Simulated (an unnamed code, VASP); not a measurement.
What r²SCAN cost for CdZn3Se4

The system is a crystal of composition CdZn3Se4. A relaxation of cell and atoms at the r²SCAN+rVV10 level (8 atoms, 4×4×6 k mesh) needed 1.8 h in VASP, with 1 MPI rank on an Intel Xeon.

Starting cell: 8 atoms, space group Cmmm, edges of 6.566, 6.566 and 3.805 Å, angles of 90°, 90° and 109.2°, 19.37 Å³ per atom. Relaxation of cell and atoms, computed with VASP 6.6.1. Settings: plane waves to 550 eV with PAW (Cd, Se, Zn); a 4×4×6 k mesh; no spin polarisation. r²SCAN+rVV10 took 1.8 h with 1 MPI rank on an Intel Xeon. Result: relaxed volume 19.72 Å³/atom, no gap.

The time of r²SCAN+rVV10 includes a first relaxation with PBE, which took 20 min.

Starting cell: 8 atoms, space group P1, edges of 6.455, 6.559 and 3.845 Å, angles of 89.9°, 90.9° and 108.3°, 19.32 Å³ per atom. Relaxation of cell and atoms, run with the unnamed code. Settings: plane waves to 420 eV with PAW; a 4×4×4 k mesh; no spin polarisation; PBEsol. Result: relaxed volume 23.71 Å³/atom, gap 0.92 eV.

Each step of the r²SCAN+rVV10 run was launched with:
    mpirun -np 1 vasp_std > vasp.out

Each time is the wall time of a single run on a shared host, where other jobs can slow it. Gaps are read on the k mesh, which can miss the band edges. Results belong to these settings; their convergence is not shown here.
